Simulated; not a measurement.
# C2LiSe: results and run times by method

C2LiSe (SMILES [Li-]1[c]2[se+][c+]21) has 4 atoms, and is taken here with a charge of +1 and with spin multiplicity 1. A run at the r²SCAN-D4/def2-SVP level (69 basis functions) finished in 1.2 s, on 2 threads of an Arm Neoverse V2. Every run below took under ten seconds.

Neighbour distances: C–Se 1.82 Å, C–C 1.40 Å, Li–C 2.11 Å. Single points, computed with an electronic-structure code. Each one ran with 2 threads of an Arm Neoverse V2.
- r²SCAN-D4 (def2-SVP, 69 functions; no search from other starts): 1.2 s; energy −2484.45358 hartree
- HF (STO-3G, 33 functions): 0.12 s; energy −2455.32733 hartree

No ratio is drawn from the two times, since the runs differ in settings.

The r²SCAN-D4/def2-SVP run was launched with `dft run input.yaml --threads 2 --pin off --max-ram 4350MiB --events-out events.jsonl --progress --plain --runs-dir runs`.

Times are wall-clock times, each measured once on a shared host, where other jobs can slow it. The program was a development build of December 2026, and later builds may differ in speed. Unless noted, its times include a search for a lower state from other starts. The results hold for the settings shown, and need not be converged.
